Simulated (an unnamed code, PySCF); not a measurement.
# CH5B2Cl at 13 levels of theory: results, times and hardware

CH5B2Cl (SMILES BCBCl) has 9 atoms, and is taken here as neutral and with spin multiplicity 1. A run at the CCSD(T)/def2-TZVPP level (205 basis functions) needed 69 s in the unnamed code, on 2 threads of an Arm Neoverse V1.

Neighbour distances: B–Cl 1.75 Å, B–C 1.55 Å, C–H 1.09 to 1.10 Å, B–H 1.19 to 1.20 Å. Single points, run with the unnamed code. Hardware for each run: 2 threads of an Arm Neoverse V1.

| Method | Basis | Energy (hartree) | Correlation energy (hartree) | HOMO–LUMO gap (eV) | Dipole (D) | Wall time | Notes |
| --- | --- | --- | --- | --- | --- | --- | --- |
| LDA | def2-TZVPP (205 functions) | −548.60770 | – | 4.08 | – | 1.4 s |  |
| BLYP-D4 | def2-TZVPP (205 functions) | −551.02663 | – | 4.28 | – | 2.5 s |  |
| B97M-V | def2-TZVPP (205 functions) | −550.97999 | – | 4.94 | – | 11 s |  |
| r²SCAN-D4 | def2-TZVPP (205 functions) | −550.98133 | – | 4.87 | 1.24 | 6.0 s | also forces |
| HSE06-D4 | def2-TZVPP (205 functions) | −550.78621 | – | 5.77 | – | 3.6 s |  |
| PBE0-D4 | def2-TZVPP (205 functions) | −550.80096 | – | 6.56 | – | 3.3 s |  |
| r²SCAN0-D4 | def2-TZVPP (205 functions) | −550.97571 | – | 6.95 | – | 6.0 s |  |
| B2PLYP | def2-TZVPP (205 functions) | −550.85025 | – | – | – | 6.0 s | 8 frozen orbitals |
| MP2 | def2-QZVPP (391 functions) | −550.33946 | −0.60621 | – | – | 22 s | 8 frozen orbitals |
| RPA@PBE | def2-TZVPP (205 functions) | −550.66573 | −0.98950 | – | – | 5.5 s | 8 frozen orbitals |
| CCSD(T) | def2-TZVPP (205 functions) | −550.35451 | −0.63823 | – | – | 69 s | 8 frozen orbitals |

At the same numerical settings on the same kind of machine, B2PLYP/def2-TZVPP took about 4.3 times as long as LDA/def2-TZVPP, RPA@PBE/def2-TZVPP about 3.9 times and CCSD(T)/def2-TZVPP about 49 times. No ratio to LDA/def2-TZVPP is drawn for r²SCAN-D4/def2-TZVPP or MP2/def2-QZVPP, since the runs differ in settings.

Another geometry was used too. Neighbour distances: B–Cl 1.75 Å, B–C 1.55 to 1.56 Å, C–H 1.10 to 1.11 Å, B–H 1.21 Å. NMR calculations, computed with PySCF 2.14.0 (with in-house routines). Settings: pcSseg-2 (221 functions); density fitting. Each run used 1 thread of an Arm Neoverse V1.

| Method | Mean C shielding (ppm) | Mean H shielding (ppm) | HOMO–LUMO gap (eV) |
| --- | --- | --- | --- |
| PBE | 114.2 | 25.07 | 4.20 |
| B3LYP | 120.2 | 25.61 | 6.07 |

The CCSD(T)/def2-TZVPP run was launched with `dft run in.yaml --threads 2 --pin off --events-out ev --progress --plain --max-ram 4352MiB`.

Times are wall-clock times, each measured once on a host shared with other jobs, which makes it rough. The times of the unnamed code are those of a development build of December 2026. Unless noted, its times include a search for a lower state from other starts. The results hold for the settings shown, and need not be converged.
